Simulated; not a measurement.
# Timings for C2H5AsS: HF and B3LYP

C2H5AsS (SMILES SC1C[AsH]1) has 9 atoms, and is taken here as neutral and with spin multiplicity 3, which need not be its ground state. A run at the B3LYP/ANO-RCC-VTZP level (207 basis functions) needed 38 s, on 4 threads of an Arm Neoverse V1.

Neighbour distances include: C–As 1.99 to 2.00 Å, C–S 1.78 Å, C–C 1.48 Å, As–H 1.53 Å. Single point with forces, run with an electronic-structure code. Settings: 6-31G (68 functions); unrestricted; scalar-relativistic. HF took 1.8 s on 4 threads of an Arm Neoverse V1. Result: energy −2730.44321 hartree, dipole 1.75 D.

Another geometry was used too. Neighbour distances include: C–As 1.90 to 1.94 Å, C–S 1.79 Å, C–C 1.52 Å, As–H 1.81 Å. The geometry need not be a minimum. Single point, run with an electronic-structure code. Settings: ANO-RCC-VTZP (207 functions); unrestricted. B3LYP took 38 s on 4 threads of an Arm Neoverse V1. Result: energy −2739.21625 hartree.

The B3LYP/ANO-RCC-VTZP run was launched with `dft run in.yaml --threads 4 --pin off --events-out ev --progress --plain --max-ram 10444MiB`.

Each time is the wall time of a single run on a host shared with other jobs, which makes it rough. The times of the program are those of a development build of December 2026. Unless noted, its times include a search for a lower state from other starts. The results hold for the settings shown, and need not be converged.
